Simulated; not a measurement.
# SiSe2: results and run times by method

SiSe2 has 3 atoms, and is taken here with a charge of −1 and with spin multiplicity 2. A run at the PBE0-D4/def2-TZVPD level (157 basis functions) finished in 5.5 s, on 4 threads of an Arm Neoverse V1, building on an earlier run. Every run below took under ten seconds.

Neighbour distances: Si–Se 2.07 Å. Single points, computed with an electronic-structure code. Settings: def2-TZVPD (157 functions); unrestricted; no search from other starts; started from an earlier run. Hardware for each run: 4 threads of an Arm Neoverse V1.
- PBE-D4: 2.7 s; energy −5091.84627 hartree
- r²SCAN-D4: 7.5 s; energy −5092.65534 hartree
- PBE0-D4: 5.5 s; energy −5092.01463 hartree

No ratio to PBE-D4 is drawn for r²SCAN-D4 or PBE0-D4, because of a start from an earlier run. The highest filled level lies above zero in at least one run, where the extra charge is then held only by the finite basis.

The PBE0-D4 run was launched with `dft run in.yaml --threads 4 --pin off --events-out ev --progress --plain --max-ram 3916MiB`.

Times are wall-clock times, each measured once on a shared host, where other jobs can slow it. The program was a development build of December 2026, and later builds may differ in speed. Results belong to these settings; their convergence is not shown here.
